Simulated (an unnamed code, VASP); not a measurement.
BeCdO2 at 6 levels of theory: results, times and hardware

The system is a crystal of composition BeCdO2. A run at the G₀W₀@PBE level (4 atoms, 6×6×4 k mesh) finished in 19 min in VASP, with 1 MPI rank on an Intel Xeon.

Cell: 4 atoms, space group P3m1, edges of 3.050, 3.050 and 5.442 Å, angles of 90°, 90° and 120°, 10.96 Å³ per atom. Single points, computed with VASP 6.6.1. Settings: no spin polarisation.

Method       Basis                             k mesh  Gap (eV)  Pressure (GPa)  Largest force (eV/Å)  Wall time  Hardware                                           Notes
PBE          PAW (Be, Cd, O), 600 eV           6×6×4   0.86      5.7             0.384                 39 s       1 MPI rank, AMD EPYC (Zen 3)                       also forces and stress
r²SCAN       PAW (Be, Cd, O), 660 eV           6×6×4   1.26      1.5             0.265                 63 s       1 MPI rank, AMD EPYC (Zen 5)                       also forces and stress
HSE06        PAW (Be, Cd, O), 520 eV           6×6×4   2.24      1.1             0.116                 28 min     4 MPI ranks, Intel Xeon Platinum 8375C (Ice Lake)  also forces, stress and fields on a grid
PBE0         PAW (Be, Cd_sv_GW, O), 520 eV     6×6×4   2.98      −1.8            0.205                 1.9 h      1 MPI rank, Intel Xeon                             also forces and stress
G₀W₀@PBE     PAW (Be_GW, Cd_GW, O_GW), 500 eV  6×6×4   1.93      –               –                     19 min     1 MPI rank, Intel Xeon                             71 bands; screening to 150 eV; PRECFOCK = Fast
G₀W₀@r²SCAN  PAW (Be_GW, Cd_GW, O_GW), 500 eV  6×6×2   2.16      –               –                     8.0 min    1 MPI rank, AMD EPYC (Zen 5)                       71 bands; screening to 150 eV; PRECFOCK = Fast

No ratio to PBE is drawn for the higher levels, since the runs differ in hardware and settings. The 1.93 eV of G₀W₀@PBE is a quasiparticle gap; its starting point has 0.87 eV. The times of r²SCAN, HSE06 and PBE0 include a first step with PBE, which took 17 s, 4.8 s and 16 s. Of the 8.0 min for G₀W₀@r²SCAN, the GW step itself took 5.3 min.

Starting cell: 4 atoms, space group P3m1, edges of 3.086, 3.086 and 5.482 Å, angles of 90°, 90° and 120°, 11.31 Å³ per atom. Relaxation of cell and atoms, run with the unnamed code. Settings: plane waves to 500 eV with PAW; a 12×12×4 k mesh; no spin polarisation; r²SCAN. Result: relaxed volume 10.96 Å³/atom, gap 1.27 eV.

Each step of the G₀W₀@PBE run was launched with:
    mpirun -np 1 vasp_std > vasp.out

Times are wall-clock times, each measured once on a host shared with other jobs, which makes it rough. The unnamed code was a development build of December 2026. Gaps are read on the k mesh, which can miss the band edges. The results hold for the settings shown, and need not be converged.
